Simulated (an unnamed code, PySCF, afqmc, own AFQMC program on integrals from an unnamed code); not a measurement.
# The cost of calculations on BF

BF has 2 atoms, and is taken here as neutral and with spin multiplicity 3, which need not be its ground state. A run at the CCSDT(Q)/aug-cc-pVTZ level (92 basis functions) needed 17 s in the unnamed code, on one NVIDIA H100 GPU and 2 threads of an AMD EPYC 7R13 (Zen 3).

Neighbour distances: B–F 1.40 Å. Single points, run with the unnamed code.

| Method | Basis | Energy (hartree) | Correlation energy (hartree) | Dipole (D) | Wall time | Hardware | Notes |
| --- | --- | --- | --- | --- | --- | --- | --- |
| PBE | aug-cc-pVTZ (92 functions) | −124.44958 | – | – | 1.4 s | 1 × NVIDIA H100 + 2 threads, AMD EPYC 7R13 (Zen 3) | unrestricted |
| B97M-V | aug-cc-pVTZ (92 functions) | −124.54805 | – | – | 2.0 s | 1 × NVIDIA H100 + 2 threads, AMD EPYC 7R13 (Zen 3) | unrestricted |
| r²SCAN | aug-cc-pVTZ (92 functions) | −124.53244 | – | 0.93 | 2.2 s | 1 × NVIDIA H100 + 2 threads, AMD EPYC 7R13 (Zen 3) | unrestricted; also forces |
| HF | aug-cc-pVTZ (92 functions) | −124.05623 | – | – | 0.40 s | 1 thread, AMD EPYC 7R13 (Zen 3) | unrestricted |
| B3LYP | aug-cc-pVTZ (92 functions) | −124.58592 | – | – | 2.7 s | 1 × NVIDIA H100 + 2 threads, AMD EPYC 7R13 (Zen 3) | unrestricted |
| PBE0 | aug-cc-pVTZ (92 functions) | −124.45212 | – | 0.96 | 1.6 s | 1 × NVIDIA H100 + 2 threads, AMD EPYC 7R13 (Zen 3) | unrestricted; also forces |
| ωB97M-V | aug-cc-pVTZ (92 functions) | −124.54119 | – | 0.92 | 2.9 s | 1 × NVIDIA H100 + 2 threads, AMD EPYC 7R13 (Zen 3) | unrestricted; also forces |
| B2PLYP | aug-cc-pVTZ (92 functions) | −124.50818 | – | – | 1.5 s | 1 × NVIDIA H100 + 2 threads, AMD EPYC 7R13 (Zen 3) | 2 frozen orbitals; unrestricted |
| MP2 | STO-3G (10 functions) | −122.29761 | −0.03897 | – | 0.06 s | 1 thread, Arm Neoverse V2 | no frozen orbitals; restricted open-shell |
| RPA@PBE | aug-cc-pVTZ (92 functions) | −124.52965 | −0.49666 | – | 4.7 s | 1 × NVIDIA H100 + 2 threads, AMD EPYC 7R13 (Zen 3) | 2 frozen orbitals; unrestricted |
| MRCISD+Q(6,4) | 6-31G (18 functions) | −124.12460 | – | – | 0.51 s | 1 thread, Arm Neoverse V2 | restricted open-shell |
| CCSD(T) | aug-cc-pVTZ (92 functions) | −124.37308 | −0.31685 | – | 7.0 s | 1 × NVIDIA H100 + 2 threads, AMD EPYC 7R13 (Zen 3) | 2 frozen orbitals; unrestricted; also forces |
| CCSDT | STO-3G (10 functions) | −122.31503 | −0.05526 | – | 0.48 s | 1 thread, Arm Neoverse V2 | 2 frozen orbitals; unrestricted; also forces |
| CCSDT(Q) | aug-cc-pVTZ (92 functions) | −124.37381 | −0.31757 | – | 17 s | 1 × NVIDIA H100 + 2 threads, AMD EPYC 7R13 (Zen 3) | 2 frozen orbitals; unrestricted |

No ratio to PBE/aug-cc-pVTZ is drawn for the higher levels, because of different hardware or settings or searches for a lower state. CCSDT(Q)/aug-cc-pVTZ lies 0.73 millihartree below CCSD(T)/aug-cc-pVTZ.

Another geometry was used too. Neighbour distances: B–F 1.31 Å. Single point, run with afqmc (an in-house AFQMC program). Settings: def2-TZVP (62 functions); unrestricted; 10 correlated electrons; integrals made beforehand. AFQMC/CISD (phaseless, with the CISD trial state; statistical error 0.12 millihartree) result: energy −124.37420 hartree.

Another geometry was used too. Neighbour distances: B–F 1.26 Å. Single points, run with the unnamed code.

| Method | Basis | Energy (hartree) | Wall time | Hardware | Notes |
| --- | --- | --- | --- | --- | --- |
| PBE | cc-pVDZ (28 functions) | −124.39916 | 0.42 s | 1 thread, Arm Neoverse V2 | unrestricted |
| full CI | 6-31G (18 functions) | −124.11351 | 75 s | 1 thread, AMD EPYC | 2 frozen orbitals; restricted open-shell |

No cost ratio is given, since the runs differ in hardware and settings.

Neighbour distances: B–F 1.26 Å. Single points, computed with PySCF 2.14.0. Settings: STO-3G (10 functions); unrestricted. Each run used 1 thread of an Intel Xeon Platinum 8375C (Ice Lake).

| Method | Energy (hartree) | Correlation energy (hartree) | Dipole (D) | Notes |
| --- | --- | --- | --- | --- |
| PBE | −122.60472 | – | 0.05 |  |
| r²SCAN | −122.70986 | – | 0.13 |  |
| PBE0 | −122.63094 | – | 0.16 |  |
| B2PLYP | −122.60201 | – | – | 2 frozen orbitals |
| MP2 | −122.30257 | −0.03780 | – | 2 frozen orbitals |
| CISD | −122.31146 | −0.04669 | – | 2 frozen orbitals |
| CCSD(T) | −122.31471 | −0.04994 | – | 2 frozen orbitals |
| CCSDT | −122.31536 | −0.05059 | – | 2 frozen orbitals |

No ratio to PBE is drawn for the higher levels, because of a very short run. CCSDT lies 0.65 millihartree below CCSD(T).

The CCSDT(Q)/aug-cc-pVTZ run was launched with `dft run in.yaml --threads 2 --pin off --events-out ev --progress --plain --max-ram 15360MiB --backend cuda --devices 0, --max-vram 18GiB`.

Each time is the wall time of a single run on a host shared with other jobs, which makes it rough. Other jobs may have used the GPU too. The unnamed code was a development build of December 2026, and later builds may differ in speed. Unless noted, its times include a search for a lower state from other starts. The results hold for the settings shown, and need not be converged.
